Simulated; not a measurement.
# SiO2 at 2 levels of theory: results, times and hardware

The system is a periodic cell of composition SiO2. A run at the r²SCAN level (72 atoms, 1×1×1 k mesh) finished in 6.0 s, on one NVIDIA GB300 GPU and 8 threads of an Arm Neoverse V2. Every run below took under ten seconds.

Cell: 72 atoms, space group P1, edges of 9.902, 9.902 and 10.886 Å, angles of 90°, 90° and 120°, 12.84 Å³ per atom. Single points with forces, populations and analysis of states, run with an electronic-structure code. Settings: a 1×1×1 k mesh; no spin polarisation. Each one ran with one NVIDIA GB300 GPU and 8 threads of an Arm Neoverse V2.

| Method | Basis | Gap (eV) | Largest force (eV/Å) | Wall time |
| --- | --- | --- | --- | --- |
| PBE | PAW, 420 eV | 3.13 | 41.311 | 3.9 s |
| r²SCAN | PAW, 500 eV | 3.70 | 41.375 | 6.0 s |

No cost ratio is given, since the runs differ in settings. The forces show that the atoms are well away from equilibrium.

Times are wall-clock times, each measured once on a shared host, where other jobs can slow it. Other jobs may have used the GPU too. The program was a development build of December 2026, and later builds may differ in speed. Gaps are read on the k mesh, which can miss the band edges. The 1×1×1 mesh is coarse, and a denser one would cost more. Results belong to these settings; their convergence is not shown here.
